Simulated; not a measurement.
# How long does HSE06 take for LiCd36Se36?

The system is a supercell of composition LiCd36Se36. A run at the HSE06 level (73 atoms, 1×1×1 shifted k mesh) took 2.6 min, on one NVIDIA H100 GPU and 4 threads of an AMD EPYC 7R13 (Zen 3), building on an earlier run. Every run below took under five minutes.

Cell: 73 atoms, edges of 13.021, 13.021 and 14.156 Å, angles of 90°, 90° and 120°, 28.47 Å³ per atom. Single points with forces, computed with an electronic-structure code. Settings: spin-polarised; total moment held. Each one ran with one NVIDIA H100 GPU and 4 threads of an AMD EPYC 7R13 (Zen 3).

| Method | Basis | k mesh | Gap (eV) | Largest force (eV/Å) | Net moment (μB) | Wall time | Notes |
| --- | --- | --- | --- | --- | --- | --- | --- |
| PBE | PAW (an earlier set), 420 eV | 2×2×2 shifted | none | 0.039 | 1.00 | 66 s | started from an earlier run; also populations, field gradients and analysis of states |
| r²SCAN | PAW (an earlier set), 500 eV | 1×1×1 shifted | 0.03 | 0.046 | 1.00 | 15 s |  |
| HSE06 | PAW (an earlier set), 420 eV | 1×1×1 shifted | – | 0.046 | – | 2.6 min | started from an earlier run; also populations, field gradients and analysis of states |

No ratio to PBE is drawn for r²SCAN or HSE06, since the runs differ in settings. At one k point in this cell, the results of HSE06 may be off.

Each time is the wall time of a single run on a shared host, where other jobs can slow it. Other jobs may have used the GPU too. The program was a development build of December 2026, and later builds may differ in speed. With spin, its times can include a search for a lower state. Gaps lie between the cell's highest filled and lowest empty level on the k mesh. Results belong to these settings; their convergence is not shown here.
